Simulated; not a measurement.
# Mg2Br2: results and run times by method

Mg2Br2 has 4 atoms, and is taken here as neutral and with spin multiplicity 1. A run at the PBE0-D4/def2-TZVP level (160 basis functions) needed 1.4 s, on 4 threads of an Intel Xeon 6975P-C (Granite Rapids), building on an earlier run. Every run below took under ten seconds.

Neighbour distances: Mg–Br 2.54 Å, Mg–Mg 3.43 Å. Single points, run with an electronic-structure code. Settings: def2-TZVP (160 functions); no search from other starts; started from an earlier run. Each one ran with 4 threads of an Intel Xeon 6975P-C (Granite Rapids).
- PBE-D4: 0.75 s; energy −5547.58310 hartree, HOMO–LUMO gap 0.56 eV
- r²SCAN-D4: 1.7 s; energy −5548.51475 hartree, HOMO–LUMO gap 0.58 eV
- PBE0-D4: 1.4 s; energy −5547.79107 hartree, HOMO–LUMO gap 1.36 eV

No ratio to PBE-D4 is drawn for r²SCAN-D4 or PBE0-D4, because of a start from an earlier run.

The PBE0-D4 run was launched with `dft run in.yaml --threads 4 --pin off --events-out ev --progress --plain --max-ram 3916MiB`.

Each time is the wall time of a single run on a host shared with other jobs, which makes it rough. The times of the program are those of a development build of December 2026. The results hold for the settings shown, and need not be converged.
